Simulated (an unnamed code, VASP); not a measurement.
# Timings for K2WO4: PBE and r²SCAN

The system is a crystal of composition K2WO4. A run at the r²SCAN level (14 atoms, 5×5×4 k mesh) finished in 45 min in VASP, with 1 MPI rank on an AMD EPYC (Zen 5).

Starting cell: 14 atoms, space group C2/m, edges of 6.129, 6.934 and 7.590 Å, angles of 66.9°, 90° and 116.2°, 18.58 Å³ per atom. Relaxation of the atoms, run with the unnamed code. Further output: DOS, populations and fields on a grid. Settings: plane waves to 420 eV with PAW; a 4×4×4 k mesh; no spin polarisation; started from an earlier run. PBE result: gap 4.63 eV.

Another cell: 14 atoms, space group C2/m, edges of 6.919, 6.919 and 7.574 Å, angles of 66.9°, 66.9° and 52.5°, 18.47 Å³ per atom. Single point with forces, stress and fields on a grid, run with VASP 6.6.1. Settings: plane waves to 520 eV with PAW (K_sv, O, W_sv); a 5×5×4 k mesh; no spin polarisation. r²SCAN took 45 min with 1 MPI rank on an AMD EPYC (Zen 5). Result: gap 4.96 eV, pressure −0.1 GPa, largest force 2.533 eV/Å.

The forces show that the atoms are well away from equilibrium. The time of r²SCAN includes a first step with PBE, which took 9.2 min.

Each step of the r²SCAN run was launched with `mpirun -np 1 vasp_std > vasp.out`.

Times are wall-clock times, each measured once on a shared host, where other jobs can slow it. Gaps are read on the k mesh, which can miss the band edges. The results hold for the settings shown, and need not be converged.
